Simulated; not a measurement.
How long does r²SCAN take for K2NaPdF6?

The system is a crystal of composition K2NaPdF6. A run at the r²SCAN level (10 atoms, 6×6×6 k mesh) finished in 1.9 min, on 2 threads of an Intel Xeon at 2.5 GHz (Skylake/Cascade Lake). Every run below took under five minutes.

Cell: 10 atoms, space group Fm-3m, edges of 6.085 Å, angles of 60°, 15.93 Å³ per atom. Single points with forces, stress and populations, computed with an electronic-structure code. Settings: spin-polarised.

Method  Basis        k mesh  Gap (eV)  Pressure (GPa)  Largest force (eV/Å)  Net moment (μB)  Wall time  Hardware                                                 Notes
PBE     PAW, 420 eV  4×4×4   none      −0.4            0.127                 1.00             16 s       1 thread, Intel Xeon at 2.7 GHz
r²SCAN  PAW, 500 eV  6×6×6   none      −3.6            0.311                 1.00             1.9 min    2 threads, Intel Xeon at 2.5 GHz (Skylake/Cascade Lake)  also Bader charges and fields on a grid

No cost ratio is given, since the runs differ in hardware and settings.

The r²SCAN run was launched with:
    dft run input.yaml --threads 2 --pin off --max-ram 4096MiB --backend cpu --events-out ev --progress --plain --runs-dir out

Times are wall-clock times, each measured once on a shared host, where other jobs can slow it. The program was a development build of December 2026, and later builds may differ in speed. With spin, its times can include a search for a lower state. The results hold for the settings shown, and need not be converged.
